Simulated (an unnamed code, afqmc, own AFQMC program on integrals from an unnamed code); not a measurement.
# The cost of calculations on AlGeH3

AlGeH3 has 5 atoms, and is taken here as neutral and with spin multiplicity 1. A run at the CCSDT(Q)/cc-pVTZ level (119 basis functions) took 12 s in the unnamed code, on one NVIDIA H100 GPU and 2 threads of an AMD EPYC 7R13 (Zen 3).

Neighbour distances: Al–Ge 2.59 Å, Ge–H 1.71 Å, Al–H 1.58 to 1.80 Å. Single points, run with the unnamed code.

| Method | Basis | Energy (hartree) | Correlation energy (hartree) | Wall time | Hardware | Notes |
| --- | --- | --- | --- | --- | --- | --- |
| PBE | cc-pVTZ (119 functions) | −2320.73022 | – | 27 s | 1 thread, AMD EPYC 7R13 (Zen 3) | unrestricted |
| revPBE | cc-pVTZ (119 functions) | −2320.98036 | – | 27 s | 1 thread, AMD EPYC 7R13 (Zen 3) | unrestricted |
| r²SCAN | cc-pVTZ (119 functions) | −2321.15260 | – | 55 s | 1 thread, AMD EPYC 7R13 (Zen 3) | unrestricted |
| HF | cc-pVTZ (119 functions) | −2318.99826 | – | 20 s | 1 thread, AMD EPYC 7R13 (Zen 3) | unrestricted |
| B3LYP | cc-pVTZ (119 functions) | −2321.26312 | – | 31 s | 1 thread, AMD EPYC 7R13 (Zen 3) | unrestricted |
| PBE0 | cc-pVTZ (119 functions) | −2320.80792 | – | 31 s | 1 thread, AMD EPYC 7R13 (Zen 3) | unrestricted |
| ωB97M-V | cc-pVTZ (119 functions) | −2321.04136 | – | 1.7 min | 1 thread, AMD EPYC 7R13 (Zen 3) | unrestricted |
| B2PLYP | cc-pVTZ (119 functions) | −2320.65114 | – | 23 s | 1 thread, AMD EPYC 7R13 (Zen 3) | 19 frozen orbitals; unrestricted |
| MP2 | cc-pVDZ (60 functions) | −2319.02894 | −0.14675 | 5.5 s | 1 thread, Arm Neoverse N1 | 19 frozen orbitals |
| RPA@PBE | cc-pVTZ (119 functions) | −2319.33787 | −0.37817 | 38 s | 1 thread, AMD EPYC 7R13 (Zen 3) | 19 frozen orbitals; unrestricted |
| CCSD(T) | cc-pVTZ (119 functions) | −2319.19572 | −0.22851 | 15 s | 1 thread, AMD EPYC 7R13 (Zen 3) | 19 frozen orbitals |
| CCSD(T) | def2-QZVPP (249 functions) | −2319.21322 | −0.23833 | 12 s | 1 × NVIDIA H100 + 1 thread, AMD EPYC 7R13 (Zen 3) | 19 frozen orbitals |
| CCSDT(Q) | cc-pVTZ (119 functions) | −2319.20014 | −0.23294 | 12 s | 1 × NVIDIA H100 + 2 threads, AMD EPYC 7R13 (Zen 3) | 19 frozen orbitals |

No ratio to PBE/cc-pVTZ is drawn for the higher levels, because of different hardware or settings or searches for a lower state. ⟨S²⟩ of the unrestricted determinant reaches 1.01, against 0.00 for a pure spin state. CCSDT(Q)/cc-pVTZ lies 4.42 millihartree below CCSD(T)/cc-pVTZ. A busy host probably lengthened the run of RPA@PBE/cc-pVTZ.

The geometry is the same as above. Single point, computed with afqmc (an in-house AFQMC program). Settings: cc-pVDZ (60 functions); 10 correlated electrons; integrals made beforehand. AFQMC/HF (phaseless, with the HF trial state; statistical error 2.39 millihartree) result: energy −2319.08073 hartree.

The CCSDT(Q)/cc-pVTZ run was launched with `dft run in.yaml --threads 2 --pin off --events-out ev --progress --plain --max-ram 16896MiB --backend cuda --devices 0, --max-vram 18GiB`.

Times are wall-clock times, each measured once on a shared host, where other jobs can slow it. Other jobs may have used the GPU too. The times of the unnamed code are those of a development build of December 2026. Unless noted, its times include a search for a lower state from other starts. The results hold for the settings shown, and need not be converged.
